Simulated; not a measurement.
# MgF2: results and run times by method

The system is a periodic cell of composition MgF2. A run at the HSE06 level (72 atoms, 1×1×1 k mesh) took 17 s, on one NVIDIA GB300 GPU and 8 threads of an Arm Neoverse V2. Every run below took under a minute.

Cell: 72 atoms, space group P1, edges of 9.648, 9.648 and 9.187 Å, angles of 90°, 11.88 Å³ per atom. Single points with forces, populations and analysis of states, run with an electronic-structure code. Settings: plane waves to 420 eV with PAW; a 1×1×1 k mesh; no spin polarisation. Each run used one NVIDIA GB300 GPU and 8 threads of an Arm Neoverse V2.

| Method | Gap (eV) | Largest force (eV/Å) | Wall time | Notes |
| --- | --- | --- | --- | --- |
| PBEsol | 5.59 | 3.412 | 3.3 s | also stress |
| HSE06 | 7.94 | 3.412 | 17 s |  |

No ratio is drawn from the two times, since the runs differ in settings. The gap is 2.35 eV wider with HSE06 than with PBEsol. The forces show that the atoms are well away from equilibrium.

Times are wall-clock times, each measured once on a shared host, where other jobs can slow it. Other jobs may have used the GPU too. The times of the program are those of a development build of December 2026. Gaps are read on the k mesh, which can miss the band edges. Results belong to these settings; their convergence is not shown here.
